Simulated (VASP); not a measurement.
# What PBEsol and r²SCAN cost for Mo3HS6

The system is a slab of composition Mo3HS6. A run at the r²SCAN level (10 atoms, 10×5×1 k mesh) needed 63 min in VASP, with 1 MPI rank on an Intel Xeon.

Cell: 10 atoms, edges of 3.120, 6.347 and 25.660 Å, angles of 90°, 90° and 104.2°. Single points with forces and stress, run with VASP 6.6.1. Settings: a 10×5×1 k mesh; no spin polarisation.

| Method | Basis | Gap (eV) | Largest force (eV/Å) | Wall time | Hardware | Notes |
| --- | --- | --- | --- | --- | --- | --- |
| PBEsol | PAW (H, Mo_sv, S), 520 eV | none | 4.050 | 11 min | 1 MPI rank, Intel Xeon 6975P-C (Granite Rapids) |  |
| r²SCAN | PAW (H, Mo_sv, S), 440 eV | none | 4.163 | 63 min | 1 MPI rank, Intel Xeon | also fields on a grid |

No cost ratio is given, since the runs differ in hardware and settings. The forces show that the atoms are well away from equilibrium. The time of r²SCAN includes a first step with PBE, which took 18 min.

Each step of the r²SCAN run was launched with `mpirun -np 1 vasp_std > vasp.out`.

Each time is the wall time of a single run on a shared host, where other jobs can slow it. Results belong to these settings; their convergence is not shown here.
